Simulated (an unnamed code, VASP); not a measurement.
# How long does r²SCAN take for MgCd2?

The system is a crystal of composition MgCd2. A relaxation of cell and atoms at the r²SCAN+rVV10 level (3 atoms, 6×6×6 k mesh) needed 10 s in the unnamed code, on 2 threads of an Arm Neoverse V2.

Starting cell: 3 atoms, space group Fm-3m, edges of 4.680 Å, angles of 60°, 24.17 Å³ per atom. Relaxation of cell and atoms, computed with the unnamed code. Settings: plane waves to 500 eV with PAW; a 6×6×6 k mesh; no spin polarisation. r²SCAN+rVV10 took 10 s on 2 threads of an Arm Neoverse V2. Result: relaxed volume 24.30 Å³/atom, no gap.

The cell is the same as at the start above. Single point, run with VASP 6.6.1. Settings: plane waves to 600 eV with PAW (Cd, Mg); a 6×6×6 k mesh; no spin polarisation; PBEsol, with 1 MPI rank on an AMD EPYC (Zen 5). Result: no gap, pressure 0.0 GPa.

The r²SCAN+rVV10 run was launched with `dft run input.yaml --threads 2 --pin off --max-ram 2211MiB --backend cpu --events-out ev --progress --plain --runs-dir out`.

Each time is the wall time of a single run on a host shared with other jobs, which makes it rough. The times of the unnamed code are those of a development build of December 2026. The results hold for the settings shown, and need not be converged.
